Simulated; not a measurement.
# C2H8AlGa at 2 levels of theory: results, times and hardware

C2H8AlGa has 12 atoms, and is taken here as neutral and with spin multiplicity 1. A run at the r²SCAN-D4/def2-SVP level (118 basis functions) finished in 2.2 s, on 2 threads of an Intel Xeon Platinum 8375C (Ice Lake). Every run below took under ten seconds.

Neighbour distances: Ga–Al 2.67 Å, C–C 1.32 Å, Al–H 1.55 to 1.68 Å, C–H 1.08 Å. No bond of normal length joins C2H4 and GaAlH4, which come within 2.75 Å. Single points, computed with an electronic-structure code. Hardware for each run: 2 threads of an Intel Xeon Platinum 8375C (Ice Lake).

| Method | Basis | Energy (hartree) | HOMO–LUMO gap (eV) | Wall time | Notes |
| --- | --- | --- | --- | --- | --- |
| r²SCAN-D4 | def2-SVP (118 functions) | −2247.76706 | 4.52 | 2.2 s | no search from other starts |
| HF | STO-3G (45 functions) | −2219.12128 | – | 0.99 s |  |

No cost ratio is given, since the runs differ in settings.

The r²SCAN-D4/def2-SVP run was launched with `dft run input.yaml --threads 2 --pin off --max-ram 4350MiB --events-out events.jsonl --progress --plain --runs-dir runs`.

Times are wall-clock times, each measured once on a shared host, where other jobs can slow it. The program was a development build of December 2026, and later builds may differ in speed. Unless noted, its times include a search for a lower state from other starts. Results belong to these settings; their convergence is not shown here.
